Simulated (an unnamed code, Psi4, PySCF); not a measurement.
# The cost of calculations on PF5

PF5 (SMILES FP(F)(F)(F)F) has 6 atoms, and is taken here as neutral and with spin multiplicity 1. A run at the CCSD(T)/cc-pVDZ level (88 basis functions) finished in 17 s in the unnamed code, on 1 thread of an Arm Neoverse V1.

Neighbour distances: P–F 1.54 to 1.58 Å. Single points, computed with the unnamed code.

| Method | Basis | Energy (hartree) | Correlation energy (hartree) | HOMO–LUMO gap (eV) | Wall time | Hardware | Notes |
| --- | --- | --- | --- | --- | --- | --- | --- |
| SVWN5 | cc-pVDZ (88 functions) | −836.29410 | – | 8.97 | 4.2 s | 1 thread, Arm Neoverse V1 |  |
| revPBE | cc-pVDZ (88 functions) | −840.42906 | – | 9.13 | 6.6 s | 1 thread, Arm Neoverse V1 |  |
| r²SCAN | cc-pVDZ (88 functions) | −840.46479 | – | 10.16 | 13 s | 1 thread, Arm Neoverse V1 |  |
| HF | cc-pVDZ (88 functions) | −838.04861 | – | 23.69 | 2.8 s | 1 thread, Arm Neoverse V1 |  |
| B3LYP | cc-pVDZ (88 functions) | −840.68643 | – | 11.90 | 7.8 s | 1 thread, Arm Neoverse V1 |  |
| PBE0 | cc-pVDZ (88 functions) | −840.08880 | – | 12.66 | 7.5 s | 1 thread, Arm Neoverse V1 |  |
| ωB97M-V | cc-pVDZ (88 functions) | −840.56089 | – | 17.52 | 80 s | 1 thread, Arm Neoverse V1 |  |
| B2PLYP | cc-pVDZ (88 functions) | −840.19859 | – | – | 11 s | 1 thread, Arm Neoverse V1 | 10 frozen orbitals |
| MP2 | cc-pVDZ (88 functions) | −839.10337 | −1.05476 | – | 3.6 s | 1 thread, Arm Neoverse V1 | 10 frozen orbitals |
| RPA@PBE | cc-pVDZ (88 functions) | −839.49618 | −1.50993 | – | 11 s | 1 thread, Arm Neoverse V1 | 10 frozen orbitals |
| CCSD(T) | cc-pVDZ (88 functions) | −839.12747 | −1.07886 | – | 17 s | 1 thread, Arm Neoverse V1 | 10 frozen orbitals |
| CCSDT | STO-3G (34 functions) | −827.11256 | −0.13386 | – | 0.92 s | 1 thread, Arm Neoverse V2 | 10 frozen orbitals |
| CCSDT(Q) | STO-3G (34 functions) | −827.11280 | −0.13410 | – | 2.1 s | 1 thread, Arm Neoverse V2 | 10 frozen orbitals |

On like hardware and at like settings, ωB97M-V/cc-pVDZ took about 19 times as long as SVWN5/cc-pVDZ, B2PLYP/cc-pVDZ about 2.7 times and RPA@PBE/cc-pVDZ about 2.5 times. No ratio to SVWN5/cc-pVDZ is drawn for some of the others, since the runs differ in hardware or settings. MP2/cc-pVDZ gives 98 % of the correlation energy of CCSD(T)/cc-pVDZ.

The geometry is the same as above. Single points, run with Psi4 1.11. Settings: cc-pVDZ (88 functions).

| Method | Energy (hartree) | Correlation energy (hartree) | HOMO–LUMO gap (eV) | Notes |
| --- | --- | --- | --- | --- |
| revPBE | −840.42906 | – | 9.13 | also forces |
| r²SCAN | −840.46480 | – | 10.16 | also forces |
| HF | −838.04861 | – | 23.69 |  |
| B3LYP | −840.68643 | – | 11.91 | also forces |
| DSD-PBEP86 | −839.60438 | – | – | 10 frozen orbitals; density fitting for correlation |
| MP2 | −839.10337 | −1.05476 | – | 10 frozen orbitals |
| MP3 | −839.09576 | −1.04715 | – | 10 frozen orbitals |
| CCSD(T) | −839.12747 | −1.07886 | – | 10 frozen orbitals |

With matching settings and hardware, B3LYP took about as long as revPBE. No ratio to revPBE is drawn for the other higher levels, since the runs differ in hardware or settings. MP2 gives 98 % of the correlation energy of CCSD(T).

Neighbour distances at the start: P–F 1.59 to 1.61 Å. Geometry optimisations, computed with the unnamed code.

| Method | Basis | Energy (hartree) | Wall time | Hardware | Notes |
| --- | --- | --- | --- | --- | --- |
| PBE-D4 | def2-SVP (88 functions) | −839.57319 | 6.4 s | 2 threads, Intel Xeon Platinum 8259CL (Cascade Lake) |  |
| r²SCAN-D4 | def2-TZVPP (197 functions) | −840.76306 | 16 s | 4 threads, Intel Xeon at 2.7 GHz |  |
| PBE0-D4 | def2-TZVPP (197 functions) | −840.38328 | 26 s | 2 threads, Intel Xeon Platinum 8259CL (Cascade Lake) |  |
| B2PLYP | def2-TZVPP (197 functions) | −840.60362 | 53 s | 4 threads, Intel Xeon at 2.7 GHz | 10 frozen orbitals |

No ratio to PBE-D4/def2-SVP is drawn for r²SCAN-D4/def2-TZVPP, PBE0-D4/def2-TZVPP or B2PLYP/def2-TZVPP, since the runs differ in hardware or settings.

Another geometry was used too. Neighbour distances: P–F 1.56 to 1.59 Å. Single points, computed with PySCF 2.14.0.

| Method | Basis | Energy (hartree) | Correlation energy (hartree) | HOMO–LUMO gap (eV) | Notes |
| --- | --- | --- | --- | --- | --- |
| PBE | cc-pVDZ (88 functions) | −840.06093 | – | 8.67 |  |
| r²SCAN | cc-pVDZ (88 functions) | −840.46966 | – | 9.74 |  |
| B3LYP | cc-pVDZ (88 functions) | −840.69144 | – | 11.50 |  |
| B2PLYP | cc-pVDZ (88 functions) | −840.20328 | – | – | 10 frozen orbitals |
| MP2 | STO-3G (34 functions) | −827.09318 | −0.10756 | – | 10 frozen orbitals; also forces |
| CCSD(T) | cc-pVDZ (88 functions) | −839.13222 | −1.08265 | – | 10 frozen orbitals |

The CCSD(T)/cc-pVDZ (unnamed code) run was launched with `dft run run.yaml --threads 1 --pin off --max-ram 3480MiB --events-out events.jsonl --progress --plain --runs-dir runs`.

Each time is the wall time of a single run on a shared host, where other jobs can slow it. The times of the unnamed code are those of a development build of December 2026. Unless noted, its times include a search for a lower state from other starts. Results belong to these settings; their convergence is not shown here.
